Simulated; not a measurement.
# The cost of calculations on Na2Li

Na2Li has 3 atoms, and is taken here with a charge of −1 and with spin multiplicity 1. A run at the CCSD(T)/def2-TZVPD level (87 basis functions) needed 6.5 s, on 4 threads of an Arm Neoverse V1, building on an earlier run. Every run below took under ten seconds.

Neighbour distances: Na–Na 3.31 Å, Na–Li 2.99 Å. Single points, run with an electronic-structure code. Settings: def2-TZVPD (87 functions). Each one ran with 4 threads of an Arm Neoverse V1.
- PBE (no search from other starts; started from an earlier run): 0.70 s; energy −331.84664 hartree, HOMO–LUMO gap 0.04 eV
- r²SCAN (no search from other starts; started from an earlier run): 1.8 s; energy −332.02292 hartree, HOMO–LUMO gap 0.15 eV
- PBE0: 1.3 s; energy −331.87611 hartree, HOMO–LUMO gap 0.77 eV
- CCSD(T) (2 frozen orbitals; no search from other starts; started from an earlier run): 6.5 s; energy −331.57507 hartree, correlation energy −0.44310 hartree

No ratio to PBE is drawn for r²SCAN, PBE0 or CCSD(T), because of different settings or a start from an earlier run. The highest filled level lies above zero in at least one run, where the extra charge is then held only by the finite basis.

The CCSD(T) run was launched with `dft run in.yaml --threads 4 --pin off --events-out ev --progress --plain --max-ram 3916MiB`.

Each time is the wall time of a single run on a host shared with other jobs, which makes it rough. The times of the program are those of a development build of December 2026. Unless noted, its times include a search for a lower state from other starts. Results belong to these settings; their convergence is not shown here.
